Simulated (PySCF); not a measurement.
Timings for C6H13P: revPBE, HSE06 and more

C6H13P (SMILES CC1CCCCP1) has 20 atoms, and is taken here as neutral and with spin multiplicity 1. An NMR calculation at the HSE06/pcSseg-1 level (191 basis functions) took 24 s in PySCF, on 1 thread of an AMD EPYC 9B45 (Zen 5).

Neighbour distances: C–P 1.86 to 1.87 Å, C–C 1.52 to 1.53 Å, P–H 1.41 Å, C–H 1.09 to 1.10 Å. NMR calculations with field gradients, computed with PySCF 2.14.0 (with in-house routines). Settings: density fitting.

Method  Basis                     Mean C shielding (ppm)  Mean H shielding (ppm)  HOMO–LUMO gap (eV)  Wall time  Hardware                         Notes
revPBE  pcSseg-1 (191 functions)  149.5                   30.05                   5.91                20 s       1 thread, Arm Neoverse V1        continuum solvent, acetone
B3LYP   STO-3G (52 functions)     206.7                   32.33                   10.84               3.5 s      1 thread, AMD EPYC 9B45 (Zen 5)
HSE06   pcSseg-1 (191 functions)  154.4                   30.08                   7.07                24 s       1 thread, AMD EPYC 9B45 (Zen 5)  continuum solvent, chloroform
PBE0    pcSseg-1 (191 functions)  154.9                   30.13                   7.76                18 s       1 thread, AMD EPYC 9B45 (Zen 5)

No ratio to revPBE/pcSseg-1 is drawn for B3LYP/STO-3G, HSE06/pcSseg-1 or PBE0/pcSseg-1, since the runs differ in hardware and settings.

Each time is the wall time of a single run on a host shared with other jobs, which makes it rough. The results hold for the settings shown, and need not be converged.
